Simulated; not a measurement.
# SnSiH4OCl at 2 levels of theory: results, times and hardware

SnSiH4OCl (SMILES Cl[SiH2][O][SnH2]) has 8 atoms, and is taken here as neutral and with spin multiplicity 2. A run at the r²SCAN-D4/def2-SVP level (96 basis functions) needed 2.6 s, on 2 threads of an Intel Xeon Platinum 8375C (Ice Lake).

Neighbour distances include: Sn–O 2.07 Å, Si–Cl 2.01 Å, Si–O 1.60 Å, Sn–H 2.09 to 2.12 Å. Single points, run with an electronic-structure code. Settings: unrestricted. Each run used 2 threads of an Intel Xeon Platinum 8375C (Ice Lake).
- r²SCAN-D4 (def2-SVP, 96 functions; no search from other starts; core potential): 2.6 s; energy −1041.30299 hartree
- HF (STO-3G, 54 functions): 5.1 s; energy −6779.54150 hartree

No cost ratio is given, since the runs differ in settings. ⟨S²⟩ of the unrestricted determinant reaches 1.08, against 0.75 for a pure spin state.

The r²SCAN-D4/def2-SVP run was launched with `dft run input.yaml --threads 2 --pin off --max-ram 4350MiB --events-out events.jsonl --progress --plain --runs-dir runs`.

Times are wall-clock times, each measured once on a shared host, where other jobs can slow it. The program was a development build of December 2026, and later builds may differ in speed. Unless noted, its times include a search for a lower state from other starts. The results hold for the settings shown, and need not be converged.
